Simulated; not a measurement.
# How long does r²SCAN take for Mo3Zn?

The system is a crystal of composition Mo3Zn. A relaxation of cell and atoms at the r²SCAN level (8 atoms, 4×4×4 k mesh) needed 84 s, on 1 thread of an Arm Neoverse V1. Every run below took under five minutes.

Starting cell: 8 atoms, space group Pm-3n, edges of 4.999 Å, angles of 90°, 15.62 Å³ per atom. Relaxations of cell and atoms, computed with an electronic-structure code. Settings: a 4×4×4 k mesh; no spin polarisation.

| Method | Basis | Relaxed volume (Å³/atom) | Gap (eV) | Wall time | Hardware |
| --- | --- | --- | --- | --- | --- |
| PBE | PAW, 420 eV | 15.27 | none | 26 s | 1 thread, Intel Xeon Platinum 8488C (Sapphire Rapids) |
| r²SCAN | PAW, 500 eV | 15.01 | none | 84 s | 1 thread, Arm Neoverse V1 |

No cost ratio is given, since the runs differ in hardware and settings.

The r²SCAN run was launched with `dft run input.yaml --threads 1 --pin off --max-ram 3072MiB --backend cpu --events-out ev --progress --plain --runs-dir out`.

Times are wall-clock times, each measured once on a shared host, where other jobs can slow it. The program was a development build of December 2026, and later builds may differ in speed. The results hold for the settings shown, and need not be converged.
